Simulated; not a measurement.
# Timings for C6H11Cl: r²SCAN, CCSD(T) and more

C6H11Cl (SMILES CC1(Cl)CCCC1) has 18 atoms, and is taken here as neutral and with spin multiplicity 1. A run at the CCSD(T)/def2-SVP level (157 basis functions) took 54 s, on 4 threads of an Arm Neoverse V1. Every run below took under a minute.

Neighbour distances: C–Cl 1.86 Å, C–C 1.52 to 1.56 Å, C–H 1.10 Å. Single points, computed with an electronic-structure code. Each run used 4 threads of an Arm Neoverse V1.
- PBE0 (def2-SVPD, 235 functions; also forces): 9.6 s; energy −694.74936 hartree, HOMO–LUMO gap 8.45 eV, dipole 2.39 D
- MP2 (def2-TZVPP, 382 functions; 11 frozen orbitals): 14 s; energy −694.44391 hartree, correlation energy −1.22700 hartree
- CCSD(T) (def2-SVP, 157 functions; 11 frozen orbitals): 54 s; energy −693.91043 hartree, correlation energy −1.10159 hartree

No ratio to PBE0/def2-SVPD is drawn for MP2/def2-TZVPP or CCSD(T)/def2-SVP, since the runs differ in settings.

Another geometry was used too. Neighbour distances: C–Cl 1.81 Å, C–C 1.52 to 1.54 Å, C–H 1.09 Å. Single point, run with an electronic-structure code. Settings: def2-SVP (157 functions); no search from other starts. r²SCAN-D4 took 6.0 s on 2 threads of an Intel Xeon at 2.5 GHz (Skylake/Cascade Lake). Result: energy −694.98600 hartree, HOMO–LUMO gap 7.32 eV.

The CCSD(T)/def2-SVP run was launched with `dft run input.yaml --threads 4 --pin off --max-ram 7830MiB --events-out events.jsonl --progress --plain --runs-dir runs`.

Each time is the wall time of a single run on a shared host, where other jobs can slow it. The times of the program are those of a development build of December 2026. Unless noted, its times include a search for a lower state from other starts. Results belong to these settings; their convergence is not shown here.
